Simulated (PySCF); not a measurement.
# The cost of calculations on C11H11NO2

C11H11NO2 (SMILES COC(=O)CC(C#N)c1ccccc1) has 25 atoms, and is taken here as neutral and with spin multiplicity 1. An NMR calculation at the B3LYP/pcSseg-1 level (293 basis functions) needed 3.2 min in PySCF, on 1 thread of an Intel Xeon Platinum 8375C (Ice Lake). Every run below took under five minutes.

Neighbour distances: C–O 1.20 to 1.42 Å, C–N 1.14 Å, C–C 1.38 to 1.54 Å, C–H 1.08 to 1.10 Å. NMR calculations, computed with PySCF 2.14.0 (with in-house routines). Settings: pcSseg-1 (293 functions); density fitting. Each run used 1 thread of an Intel Xeon Platinum 8375C (Ice Lake).
- PBE: 4.4 min; mean C shielding 69.9 ppm, mean H shielding 26.27 ppm, HOMO–LUMO gap 5.01 eV
- B3LYP: 3.2 min; mean C shielding 67.1 ppm, mean H shielding 26.49 ppm, HOMO–LUMO gap 6.50 eV
- PBE0 (also fields on a grid): 4.5 min; mean C shielding 72.8 ppm, mean H shielding 26.31 ppm, HOMO–LUMO gap 6.92 eV

No ratio to PBE is drawn for B3LYP or PBE0, because of different settings or possibly different loads on the hosts. A busy host probably lengthened the runs of PBE, B3LYP and PBE0.

Each time is the wall time of a single run on a host shared with other jobs, which makes it rough. Results belong to these settings; their convergence is not shown here.
